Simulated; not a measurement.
# The cost of calculations on SrZr2O3

The system is a crystal of composition SrZr2O3. A run at the r²SCAN level (6 atoms, 12×12×12 k mesh) finished in 69 s, on 1 thread of an Intel Xeon 6975P-C (Granite Rapids). Every run below took under five minutes.

Cell: 6 atoms, space group Immm, edges of 6.467 Å, angles of 150.1°, 140.5° and 50.4°, 14.25 Å³ per atom. Single points with forces and stress, run with an electronic-structure code. Settings: a 12×12×12 k mesh; no spin polarisation. Hardware for each run: 1 thread of an Intel Xeon 6975P-C (Granite Rapids).
- PBE (plane waves to 420 eV with PAW; also bands on a path, DOS, Bader charges and populations): 1.9 min; no gap, pressure 0.0 GPa, largest force 0.000 eV/Å
- r²SCAN (plane waves to 500 eV with PAW): 69 s; no gap, pressure −2.1 GPa, largest force 0.117 eV/Å

No ratio is drawn from the two times, since the runs differ in settings.

The r²SCAN run was launched with `dft run input.yaml --threads 1 --pin off --max-ram 2560MiB --backend cpu --events-out ev --progress --plain --runs-dir out`.

Each time is the wall time of a single run on a host shared with other jobs, which makes it rough. The program was a development build of December 2026, and later builds may differ in speed. The results hold for the settings shown, and need not be converged.
